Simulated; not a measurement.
# Timings for Si2H4OClF2: r²SCAN, CCSD(T) and more

Si2H4OClF2 (SMILES F[SiH](F)[OH+][SiH2]Cl) has 10 atoms, and is taken here with a charge of +1 and with spin multiplicity 1. A run at the CCSD(T)/def2-SVP level (116 basis functions) took 19 s, on 2 threads of an Arm Neoverse V1.

Neighbour distances include: Si–Cl 2.03 Å, Si–F 1.60 to 1.61 Å, Si–O 1.78 to 1.87 Å, Si–H 1.47 to 1.48 Å. Single points, run with an electronic-structure code. Each one ran with 2 threads of an Arm Neoverse V1.

| Method | Basis | Energy (hartree) | Correlation energy (hartree) | HOMO–LUMO gap (eV) | Wall time | Notes |
| --- | --- | --- | --- | --- | --- | --- |
| PBE0 | def2-SVPD (176 functions) | −1315.26124 | – | 8.28 | 7.8 s | also forces |
| MP2 | def2-TZVPP (275 functions) | −1314.74707 | −1.15441 | – | 10 s | 18 frozen orbitals |
| CCSD(T) | def2-SVP (116 functions) | −1313.79331 | −0.93530 | – | 19 s | 18 frozen orbitals |

No ratio to PBE0/def2-SVPD is drawn for MP2/def2-TZVPP or CCSD(T)/def2-SVP, since the runs differ in settings.

Another geometry was used too. Neighbour distances include: Si–Cl 1.96 Å, Si–F 1.57 Å, Si–O 1.69 to 2.00 Å, Si–H 1.43 to 1.45 Å. Single point, run with an electronic-structure code. Settings: def2-SVP (116 functions); no search from other starts. r²SCAN-D4 took 3.3 s on 2 threads of an Arm Neoverse V1. Result: energy −1315.68970 hartree, HOMO–LUMO gap 6.79 eV.

The CCSD(T)/def2-SVP run was launched with `dft run input.yaml --threads 2 --pin off --max-ram 4350MiB --events-out events.jsonl --progress --plain --runs-dir runs`.

Times are wall-clock times, each measured once on a shared host, where other jobs can slow it. The program was a development build of December 2026, and later builds may differ in speed. Unless noted, its times include a search for a lower state from other starts. The results hold for the settings shown, and need not be converged.
